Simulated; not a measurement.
# C2H3AlB: results and run times by method

C2H3AlB has 7 atoms, and is taken here with a charge of −1 and with spin multiplicity 1. A run at the CCSD(T)/def2-TZVPPD level (210 basis functions) needed 55 s, on 2 threads of an Arm Neoverse V2. Every run below took under a minute.

Neighbour distances include: Al–C 2.00 to 2.06 Å, Al–B 2.40 Å, C–C 1.32 Å, B–C 1.44 Å. Single points, computed with an electronic-structure code. Settings: def2-TZVPPD (210 functions). Hardware for each run: 2 threads of an Arm Neoverse V2.

| Method | Energy (hartree) | Correlation energy (hartree) | HOMO–LUMO gap (eV) | Wall time | Notes |
| --- | --- | --- | --- | --- | --- |
| PBE-D4 | −344.96144 | – | – | 3.2 s |  |
| r²SCAN-D4 | −345.14904 | – | – | 6.5 s |  |
| B3LYP-D4 | −345.28230 | – | – | 3.9 s |  |
| PBE0-D4 | −344.99263 | – | 3.10 | 3.4 s |  |
| ωB97M-V | −345.17943 | – | – | 14 s |  |
| CCSD(T) | −344.56176 | −0.55524 | – | 55 s | 8 frozen orbitals |

On like hardware and at like settings, r²SCAN-D4 took about 2.0 times as long as PBE-D4, ωB97M-V about 4.2 times and CCSD(T) about 17 times.

The CCSD(T) run was launched with `dft run in.yaml --threads 2 --pin off --events-out ev --progress --plain --max-ram 4352MiB`.

Times are wall-clock times, each measured once on a shared host, where other jobs can slow it. The times of the program are those of a development build of December 2026. Unless noted, its times include a search for a lower state from other starts. Results belong to these settings; their convergence is not shown here.
